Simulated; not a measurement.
# Timings for YbTlS2: LDA, r²SCAN and more

The system is a crystal of composition YbTlS2. A run at the r²SCAN level (4 atoms, 5×5×5 k mesh) needed 27 s, on 2 threads of an Arm Neoverse V2. Every run below took under a minute.

Cell: 4 atoms, space group R-3m, edges of 7.154 Å, angles of 33.2°, 24.48 Å³ per atom. Single points with forces and stress, run with an electronic-structure code. Settings: spin-polarised.
- LDA (all-electron LAPW; 8×8×8 mesh; also bands on a path): 58 s on 4 threads of an Intel Xeon 6975P-C (Granite Rapids); no gap, pressure −4.2 GPa, largest force 0.834 eV/Å, net moment 0.36 μB
- PBEsol (all-electron LAPW; 8×8×8 mesh; also bands on a path): 55 s on 4 threads of an Intel Xeon 6975P-C (Granite Rapids); no gap, pressure −2.1 GPa, largest force 0.800 eV/Å, net moment 0.40 μB
- r²SCAN (plane waves to 500 eV with PAW; 5×5×5 mesh): 27 s on 2 threads of an Arm Neoverse V2; no gap, pressure 0.0 GPa, largest force 1.039 eV/Å, net moment 0.59 μB

No ratio to LDA is drawn for r²SCAN, since the runs differ in hardware and settings. The forces show that the atoms are well away from equilibrium.

The r²SCAN run was launched with `dft run input.yaml --threads 2 --pin off --max-ram 5632MiB --backend cpu --events-out ev --progress --plain --runs-dir out`.

Times are wall-clock times, each measured once on a host shared with other jobs, which makes it rough. The program was a development build of December 2026, and later builds may differ in speed. With spin, its times can include a search for a lower state. Some runs may not have reached the lowest state. Results belong to these settings; their convergence is not shown here.
